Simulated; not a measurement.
# Timings for C2H6B2FLi: HF and r²SCAN

C2H6B2FLi has 12 atoms, and is taken here as neutral and with spin multiplicity 1. A run at the r²SCAN-D4/def2-SVP level (109 basis functions) took 2.0 s, on 2 threads of an Intel Xeon at 2.7 GHz.

Neighbour distances include: B–F 1.48 Å, Li–F 1.73 Å, B–C 1.45 to 1.60 Å, Li–C 2.28 Å. Single points, computed with an electronic-structure code. Each run used 2 threads of an Intel Xeon at 2.7 GHz.
- r²SCAN-D4 (def2-SVP, 109 functions; no search from other starts): 2.0 s; energy −236.64347 hartree
- HF (STO-3G, 36 functions): 0.24 s; energy −232.47747 hartree

No cost ratio is given, since the runs differ in settings.

The r²SCAN-D4/def2-SVP run was launched with `dft run input.yaml --threads 2 --pin off --max-ram 4350MiB --events-out events.jsonl --progress --plain --runs-dir runs`.

Each time is the wall time of a single run on a shared host, where other jobs can slow it. The times of the program are those of a development build of December 2026. Unless noted, its times include a search for a lower state from other starts. Results belong to these settings; their convergence is not shown here.
